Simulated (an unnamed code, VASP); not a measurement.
# Timings for ThS: PBE, PBE0 and more

The system is a crystal of composition ThS. A run at the PBE0 level (2 atoms, 5×5×5 k mesh) finished in 23 s in the unnamed code, on 2 threads of an Arm Neoverse V1.

Starting cell: 2 atoms, space group Fm-3m, edges of 4.018 Å, angles of 60°, 22.93 Å³ per atom. Relaxations of cell and atoms, run with VASP 6.6.1. Settings: plane waves to 600 eV with PAW (S, Th); no spin polarisation. Each run used 1 MPI rank on an Intel Xeon Platinum 8259CL (Cascade Lake).

| Method | k mesh | Relaxed volume (Å³/atom) | Gap (eV) | Notes |
| --- | --- | --- | --- | --- |
| r²SCAN | 8×8×8 | 23.45 | none |  |
| r²SCANh | 4×4×4 | 23.29 | none | PRECFOCK = Fast |

The cell is the same as at the start above. Single points with forces, run with the unnamed code. Settings: no spin polarisation.

| Method | Basis | k mesh | Gap (eV) | Pressure (GPa) | Wall time | Hardware | Notes |
| --- | --- | --- | --- | --- | --- | --- | --- |
| PBE | PAW, 420 eV | 8×8×8 | none | 2.4 | 1.6 s | 2 threads, Arm Neoverse V2 | also stress and bands on a path |
| r²SCAN | PAW, 600 eV | 10×10×10 | none | – | 3.6 s | 2 threads, Arm Neoverse V2 |  |
| PBE0 | PAW, 420 eV | 5×5×5 | none | 0.8 | 23 s | 2 threads, Arm Neoverse V1 | also stress, DOS and fields on a grid |

No ratio to PBE is drawn for r²SCAN or PBE0, since the runs differ in hardware or settings.

The PBE0 run was launched with `dft run input.yaml --threads 2 --pin off --max-ram 5120MiB --backend cpu --events-out ev --progress --plain --runs-dir out`.

Each time is the wall time of a single run on a shared host, where other jobs can slow it. The times of the unnamed code are those of a development build of December 2026. The 4×4×4 mesh is coarse, and a denser one would cost more. Some runs may not have reached the lowest state. The results hold for the settings shown, and need not be converged.
